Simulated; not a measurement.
# ScAl7N8: results and run times by method

The system is a periodic cell of composition ScAl7N8. A run at the HSE06 level (96 atoms, 1×1×1 shifted k mesh) finished in 15 s, on one NVIDIA GB200 GPU and 8 threads of an Arm Neoverse V2. Every run below took under a minute.

Cell: 96 atoms, space group Pm, edges of 9.473, 11.015 and 9.997 Å, angles of 90°, 10.87 Å³ per atom. Single point with forces, populations and analysis of states, run with an electronic-structure code. Settings: plane waves to 420 eV with PAW; a 1×1×1 shifted k mesh; no spin polarisation; symmetry off. HSE06 took 15 s on one NVIDIA GB200 GPU and 8 threads of an Arm Neoverse V2. Result: gap 5.42 eV, largest force 0.166 eV/Å.

Starting cell: 96 atoms, space group P1, edges of 9.549, 11.027 and 9.840 Å, angles of 90°, 10.79 Å³ per atom. Relaxation of the atoms and part of the cell, run with an electronic-structure code. Further output: populations. Settings: plane waves to 420 eV with PAW; a 1×1×1 shifted k mesh; no spin polarisation; symmetry off. PBEsol took 7.0 s on one NVIDIA GB200 GPU and 8 threads of an Arm Neoverse V2. Result: relaxed volume 10.87 Å³/atom, gap 3.96 eV.

The HSE06 run was launched with `dft run in.yaml --threads 8 --pin off --max-ram 118750MiB --runs-dir r --events-out ev --progress --plain --backend cuda --devices 0, --max-vram 170GiB`.

Times are wall-clock times, each measured once on a shared host, where other jobs can slow it. Other jobs may have used the GPU too. The times of the program are those of a development build of December 2026. Gaps are read on the k mesh, which can miss the band edges. Results belong to these settings; their convergence is not shown here.
